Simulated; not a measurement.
# How long does RPA@PBE take for C4H7NO?

C4H7NO has 13 atoms, and is taken here with a charge of +1 and with spin multiplicity 2. A run at the RPA@PBE/x2c-TZVPPall level (284 basis functions) finished in 69 s, on 4 threads of an Arm Neoverse V2. Every run below took under five minutes.

Neighbour distances include: C–O 1.35 to 1.41 Å, C–N 1.39 Å, C–C 1.30 to 1.32 Å, N–H 1.01 Å. Single point, run with an electronic-structure code. Settings: x2c-TZVPPall (284 functions); unrestricted. LC-ωPBE took 17 s on 4 threads of an Arm Neoverse V2. Result: energy −286.31235 hartree.

Another geometry was used too. Neighbour distances include: C–O 1.36 to 1.37 Å, C–N 1.44 Å, C–C 1.25 to 1.31 Å, N–H 1.01 to 1.05 Å. The geometry need not be a minimum. Single point, run with an electronic-structure code. Settings: x2c-TZVPPall (284 functions); unrestricted. RPA@PBE (6 frozen orbitals) took 69 s on 4 threads of an Arm Neoverse V2. Result: energy −286.38776 hartree, correlation energy −1.72292 hartree.

The RPA@PBE run was launched with `dft run in.yaml --threads 4 --pin off --events-out ev --progress --plain --max-ram 10444MiB`.

Times are wall-clock times, each measured once on a shared host, where other jobs can slow it. The program was a development build of December 2026, and later builds may differ in speed. Unless noted, its times include a search for a lower state from other starts. The results hold for the settings shown, and need not be converged.
